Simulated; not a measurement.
# NaSiH3SO: results and run times by method

NaSiH3SO has 7 atoms, and is taken here as neutral and with spin multiplicity 1. A run at the CCSD(T)/def2-TZVP level (155 basis functions) needed 35 s, on 2 threads of an Arm Neoverse V1.

Neighbour distances include: Si–S 2.25 Å, Na–S 2.82 Å, Na–Si 2.92 Å, Si–O 1.54 Å. Single points, computed with an electronic-structure code. Each one ran with 2 threads of an Arm Neoverse V1.

| Method | Basis | Energy (hartree) | Wall time | Notes |
| --- | --- | --- | --- | --- |
| r²SCAN-D4 | def2-SVP (80 functions) | −926.65854 | 1.8 s | no search from other starts |
| HF | STO-3G (35 functions) | −914.24836 | 0.14 s |  |

No cost ratio is given, since the runs differ in settings.

Another geometry was used too. Neighbour distances include: Si–S 2.28 Å, Na–S 2.85 Å, Na–Si 2.96 Å, Si–O 1.59 Å. Single point, run with an electronic-structure code. Settings: def2-TZVP (155 functions). CCSD(T) (12 frozen orbitals) took 35 s on 2 threads of an Arm Neoverse V1. Result: energy −925.87139 hartree, correlation energy −0.77027 hartree.

The CCSD(T)/def2-TZVP run was launched with `dft run input.yaml --threads 2 --pin off --max-ram 4350MiB --events-out events.jsonl --progress --plain --runs-dir runs`.

Each time is the wall time of a single run on a shared host, where other jobs can slow it. The program was a development build of December 2026, and later builds may differ in speed. Unless noted, its times include a search for a lower state from other starts. Results belong to these settings; their convergence is not shown here.
